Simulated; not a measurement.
Sr2CaWO6 at 4 levels of theory: results, times and hardware

The system is a crystal of composition Sr2CaWO6. A run at the HSE06 level (20 atoms, 4×4×2 k mesh) needed 2.4 min, on one NVIDIA H100 GPU and 2 threads of an AMD EPYC 7R13 (Zen 3). Every run below took under five minutes.

Cell: 20 atoms, space group P2_1/c, edges of 5.761, 5.874 and 10.000 Å, angles of 90°, 125° and 90°, 13.86 Å³ per atom. Single points with forces, stress and bands on a path, run with an electronic-structure code. Settings: no spin polarisation. Hardware for each run: one NVIDIA H100 GPU and 2 threads of an AMD EPYC 7R13 (Zen 3).

Method  Basis        k mesh  Gap (eV)  Pressure (GPa)  Largest force (eV/Å)  Wall time
PBE     PAW, 420 eV  6×4×4   3.24      3.7             0.345                 12 s
r²SCAN  PAW, 500 eV  6×4×4   3.60      0.0             0.001                 19 s
HSE06   PAW, 420 eV  4×4×2   4.65      −1.0            0.322                 2.4 min
PBE0    PAW, 420 eV  4×4×2   5.41      −1.1            0.315                 2.1 min

No ratio to PBE is drawn for r²SCAN, HSE06 or PBE0, since the runs differ in settings.

Starting cell: 20 atoms, space group P2_1/c, edges of 5.795, 5.932 and 10.072 Å, angles of 90°, 125° and 90°, 14.19 Å³ per atom. Relaxation of cell and atoms, computed with an electronic-structure code. Further output: fields on a grid. Settings: plane waves to 500 eV with PAW; a 6×4×4 k mesh; no spin polarisation. r²SCAN took 25 s on one NVIDIA H100 GPU and 2 threads of an AMD EPYC 7R13 (Zen 3). Result: relaxed volume 13.86 Å³/atom, gap 3.60 eV.

Each time is the wall time of a single run on a shared host, where other jobs can slow it. Other jobs may have used the GPU too. The program was a development build of December 2026, and later builds may differ in speed. Gaps are read on the k mesh, which can miss the band edges. Results belong to these settings; their convergence is not shown here.
